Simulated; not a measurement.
How long does r²SCAN take for NbP2?

The system is a crystal of composition NbP2. A relaxation of cell and atoms at the r²SCAN level (3 atoms, 6×6×6 k mesh) took 13 s, on 1 thread of an Arm Neoverse V2. Every run below took under a minute.

Starting cell: 3 atoms, space group Fm-3m, edges of 4.084 Å, angles of 60°, 16.05 Å³ per atom. Relaxations of cell and atoms, computed with an electronic-structure code. Settings: a 6×6×6 k mesh; no spin polarisation.

Method  Basis        Relaxed volume (Å³/atom)  Gap (eV)  Wall time  Hardware
PBE     PAW, 420 eV  18.30                     none      2.4 s      1 thread, Intel Xeon 6975P-C (Granite Rapids)
r²SCAN  PAW, 500 eV  18.29                     none      13 s       1 thread, Arm Neoverse V2

No ratio is drawn from the two times, since the runs differ in hardware and settings.

The r²SCAN run was launched with:
    dft run input.yaml --threads 1 --pin off --max-ram 3072MiB --backend cpu --events-out ev --progress --plain --runs-dir out

Each time is the wall time of a single run on a shared host, where other jobs can slow it. The times of the program are those of a development build of December 2026. Results belong to these settings; their convergence is not shown here.
